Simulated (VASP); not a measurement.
# Sr3Hg at 2 levels of theory: results, times and hardware

The system is a crystal of composition Sr3Hg. A relaxation of cell and atoms at the r²SCAN level (4 atoms, 5×5×5 k mesh) took 7.1 min in VASP, with 1 MPI rank on an AMD EPYC (Zen 5).

Starting cell: 4 atoms, space group Pm-3m, edges of 5.513 Å, angles of 90°, 41.89 Å³ per atom. Relaxations of cell and atoms, run with VASP 6.6.1. Settings: no spin polarisation.

| Method | Basis | k mesh | Relaxed volume (Å³/atom) | Gap (eV) | Wall time | Hardware |
| --- | --- | --- | --- | --- | --- | --- |
| LDA | PAW (Hg, Sr_sv), 600 eV | 9×9×9 | 35.72 | none | 5.0 min | 1 MPI rank, Intel Xeon Platinum 8488C (Sapphire Rapids) |
| r²SCAN | PAW (Hg, Sr_sv), 550 eV | 5×5×5 | 40.47 | none | 7.1 min | 1 MPI rank, AMD EPYC (Zen 5) |

No ratio is drawn from the two times, since the runs differ in hardware and settings. The time of r²SCAN includes a first relaxation with PBE, which took 64 s.

Each step of the r²SCAN run was launched with `mpirun -np 1 vasp_std > vasp.out`.

Times are wall-clock times, each measured once on a host shared with other jobs, which makes it rough. The results hold for the settings shown, and need not be converged.
